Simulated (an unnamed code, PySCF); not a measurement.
# What r²SCAN and CCSD(T) cost for C4H6F2OSe

C4H6F2OSe (SMILES FC(F)OC1CC[Se]1) has 14 atoms, and is taken here as neutral and with spin multiplicity 1. A run at the CCSD(T)/def2-SVP level (160 basis functions) finished in 79 s in the unnamed code, on 4 threads of an Arm Neoverse V2.

Neighbour distances include: C–Se 2.00 to 2.03 Å, C–F 1.34 to 1.37 Å, C–O 1.37 to 1.40 Å, C–C 1.53 to 1.54 Å. Single points, run with the unnamed code. Each one ran with 4 threads of an Arm Neoverse V2.
- MP2 (def2-TZVPP, 349 functions; 16 frozen orbitals): 12 s; energy −2830.36583 hartree, correlation energy −1.66957 hartree
- CCSD(T) (def2-SVP, 160 functions; 16 frozen orbitals): 79 s; energy −2829.29810 hartree, correlation energy −1.41509 hartree

No cost ratio is given, since the runs differ in settings.

Another geometry was used too. Neighbour distances include: C–Se 1.99 to 2.01 Å, C–F 1.33 to 1.36 Å, C–O 1.35 to 1.40 Å, C–C 1.52 to 1.53 Å. TDDFT calculation with polarisability, computed with PySCF 2.14.0 (with in-house routines). Settings: def2-SVPD (238 functions); density fitting; PBE0 (6 singlets and 2 triplets). Result: lowest singlet excitation 3.93 eV, HOMO–LUMO gap 5.58 eV.

Another geometry was used too. Neighbour distances include: C–Se 1.98 to 1.99 Å, C–F 1.33 to 1.36 Å, C–O 1.35 to 1.41 Å, C–C 1.53 Å. Single point, computed with the unnamed code. Settings: def2-SVP (160 functions); no search from other starts. r²SCAN-D4 took 2.2 s on 4 threads of an Arm Neoverse V2. Result: energy −2831.63741 hartree.

The CCSD(T)/def2-SVP run was launched with `dft run input.yaml --threads 4 --pin off --max-ram 7830MiB --events-out events.jsonl --progress --plain --runs-dir runs`.

Times are wall-clock times, each measured once on a host shared with other jobs, which makes it rough. The unnamed code was a development build of December 2026, and later builds may differ in speed. Unless noted, its times include a search for a lower state from other starts. The results hold for the settings shown, and need not be converged.
